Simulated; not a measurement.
# The cost of calculations on GaSnH4F

GaSnH4F has 7 atoms, and is taken here as neutral and with spin multiplicity 1. A run at the CCSD(T)/def2-TZVP level (153 basis functions) finished in 46 s, on 2 threads of an Intel Xeon Platinum 8259CL (Cascade Lake). Every run below took under a minute.

Neighbour distances include: Ga–Sn 3.02 Å, Sn–F 2.18 Å, Ga–F 1.93 Å, Sn–H 1.78 to 1.98 Å. Single points, computed with an electronic-structure code. Settings: core potential. Each one ran with 2 threads of an Intel Xeon Platinum 8259CL (Cascade Lake).

| Method | Basis | Energy (hartree) | Correlation energy (hartree) | HOMO–LUMO gap (eV) | Dipole (D) | Wall time | Notes |
| --- | --- | --- | --- | --- | --- | --- | --- |
| PBE0 | def2-TZVPD (186 functions) | −2241.12839 | – | 5.03 | 1.65 | 8.7 s | also forces |
| CCSD(T) | def2-TZVP (153 functions) | −2239.27908 | −0.84027 | – | – | 46 s | 14 frozen orbitals |

No ratio is drawn from the two times, since the runs differ in settings.

The CCSD(T)/def2-TZVP run was launched with `dft run input.yaml --threads 2 --pin off --max-ram 4350MiB --events-out events.jsonl --progress --plain --runs-dir runs`.

Times are wall-clock times, each measured once on a shared host, where other jobs can slow it. The times of the program are those of a development build of December 2026. Unless noted, its times include a search for a lower state from other starts. Results belong to these settings; their convergence is not shown here.
